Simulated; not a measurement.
# Ca2O2: results and run times by method

Ca2O2 has 4 atoms, and is taken here as neutral and with spin multiplicity 1. A run at the CCSD(T)/def2-TZVPP level (134 basis functions) took 7.5 s, on 4 threads of an Intel Xeon 6975P-C (Granite Rapids), building on an earlier run. Every run below took under ten seconds.

Neighbour distances: Ca–Ca 2.95 Å, Ca–O 2.03 Å. Single points, computed with an electronic-structure code. Settings: no search from other starts; started from an earlier run. Each one ran with 4 threads of an Intel Xeon 6975P-C (Granite Rapids).

| Method | Basis | Energy (hartree) | Correlation energy (hartree) | HOMO–LUMO gap (eV) | Dipole (D) | Wall time | Notes |
| --- | --- | --- | --- | --- | --- | --- | --- |
| PBE-D4 | def2-TZVP (134 functions) | −1505.22801 | – | 2.03 | – | 0.96 s |  |
| B97M-V | def2-TZVP (134 functions) | −1505.41321 | – | 2.24 | – | 2.6 s |  |
| r²SCAN-D4 | def2-TZVP (134 functions) | −1505.67202 | – | 2.61 | 0.07 | 1.9 s | also forces |
| B3LYP-D4 | def2-TZVP (134 functions) | −1505.84637 | – | 3.29 | – | 1.3 s |  |
| PBE0-D4 | def2-TZVP (134 functions) | −1505.28724 | – | 3.73 | – | 1.1 s |  |
| ωB97M-V | def2-TZVP (134 functions) | −1505.70231 | – | 6.71 | – | 3.5 s |  |
| MP2 | def2-TZVP (134 functions) | −1504.29351 | −0.93342 | – | – | 1.0 s | 12 frozen orbitals |
| RPA@PBE | def2-TZVP (134 functions) | −1504.66939 | −1.39053 | – | – | 1.6 s | 12 frozen orbitals |
| CCSD(T) | def2-TZVPP (134 functions) | −1504.33264 | −0.97255 | – | – | 7.5 s | 12 frozen orbitals |

No ratio to PBE-D4/def2-TZVP is drawn for the higher levels, because of different settings or a start from an earlier run.

The CCSD(T)/def2-TZVPP run was launched with `dft run in.yaml --threads 4 --pin off --events-out ev --progress --plain --max-ram 3916MiB`.

Times are wall-clock times, each measured once on a host shared with other jobs, which makes it rough. The times of the program are those of a development build of December 2026. Results belong to these settings; their convergence is not shown here.
